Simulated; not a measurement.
What HF and r²SCAN cost for C3H8OZn

C3H8OZn has 13 atoms, and is taken here as neutral and with spin multiplicity 1. A run at the r²SCAN-D4/def2-SVP level (127 basis functions) needed 2.9 s, on 2 threads of an Arm Neoverse V1. Every run below took under ten seconds.

Neighbour distances: C–O 1.41 Å, C–C 1.52 to 1.53 Å, O–H 0.96 Å, C–H 1.09 to 1.12 Å. No bond of normal length joins C3H8O and Zn, which come within 2.20 Å. Single points, run with an electronic-structure code. Each run used 2 threads of an Arm Neoverse V1.

Method     Basis                     Energy (hartree)  Wall time  Notes
r²SCAN-D4  def2-SVP (127 functions)  −1973.19657       2.9 s      no search from other starts
HF         STO-3G (46 functions)     −1947.89481       1.6 s

No cost ratio is given, since the runs differ in settings.

The r²SCAN-D4/def2-SVP run was launched with:
    dft run input.yaml --threads 2 --pin off --max-ram 4350MiB --events-out events.jsonl --progress --plain --runs-dir runs

Times are wall-clock times, each measured once on a host shared with other jobs, which makes it rough. The times of the program are those of a development build of December 2026. Unless noted, its times include a search for a lower state from other starts. The results hold for the settings shown, and need not be converged.
